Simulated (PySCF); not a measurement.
# What ωB97X-D and PBE0 cost for C3H4N2OSSi

C3H4N2OSSi (SMILES O=Cc1snnc1[SiH3]) has 12 atoms, and is taken here as neutral and with spin multiplicity 1. An NMR calculation at the PBE0/pcSseg-1 level (170 basis functions) took 24 s in PySCF, on 1 thread of an Intel Xeon Platinum 8559C (Emerald Rapids).

Neighbour distances include: N–S 1.64 Å, C–S 1.74 Å, Si–C 1.88 Å, C–O 1.22 Å. TDDFT calculation with polarisability, computed with PySCF 2.14.0 (with in-house routines). Settings: def2-SVPD (206 functions); density fitting. ωB97X-D (5 singlets and 2 triplets) took 30 s on 1 thread of an Intel Xeon Platinum 8559C (Emerald Rapids). Result: lowest singlet excitation 3.59 eV, HOMO–LUMO gap 8.46 eV.

The geometry is the same as above. NMR calculation with field gradients and a triplet excitation, computed with PySCF 2.14.0 (with in-house routines). Settings: pcSseg-1 (170 functions); density fitting. PBE0 took 24 s on 1 thread of an Intel Xeon Platinum 8559C (Emerald Rapids). Result: mean C shielding 10.9 ppm, mean H shielding 24.53 ppm, HOMO–LUMO gap 4.94 eV.

Each time is the wall time of a single run on a shared host, where other jobs can slow it. Results belong to these settings; their convergence is not shown here.
